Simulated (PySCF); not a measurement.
# The cost of calculations on C6H7Cl

C6H7Cl (SMILES C=C1CCC1=CCl) has 14 atoms, and is taken here as neutral and with spin multiplicity 1. An NMR calculation at the PBE0/pcSseg-1 level (161 basis functions) took 15 s in PySCF, on 1 thread of an Arm Neoverse V2. Every run below took under a minute.

Neighbour distances: C–Cl 1.72 Å, C–C 1.32 to 1.54 Å, C–H 1.08 to 1.09 Å. NMR calculations, run with PySCF 2.14.0 (with in-house routines). Settings: pcSseg-1 (161 functions); density fitting.
- LC-ωPBE (continuum solvent, chloroform): 22 s on 1 thread of an Arm Neoverse V1; mean C shielding 89.8 ppm, mean H shielding 27.62 ppm, HOMO–LUMO gap 10.07 eV
- PBE0 (also field gradients): 15 s on 1 thread of an Arm Neoverse V2; mean C shielding 87.3 ppm, mean H shielding 27.64 ppm, HOMO–LUMO gap 5.33 eV
- ωB97X (continuum solvent, chloroform; also field gradients): 25 s on 1 thread of an Arm Neoverse V1; mean C shielding 90.4 ppm, mean H shielding 27.69 ppm, HOMO–LUMO gap 9.66 eV

No ratio to LC-ωPBE is drawn for PBE0 or ωB97X, since the runs differ in hardware or settings.

Times are wall-clock times, each measured once on a shared host, where other jobs can slow it. The results hold for the settings shown, and need not be converged.
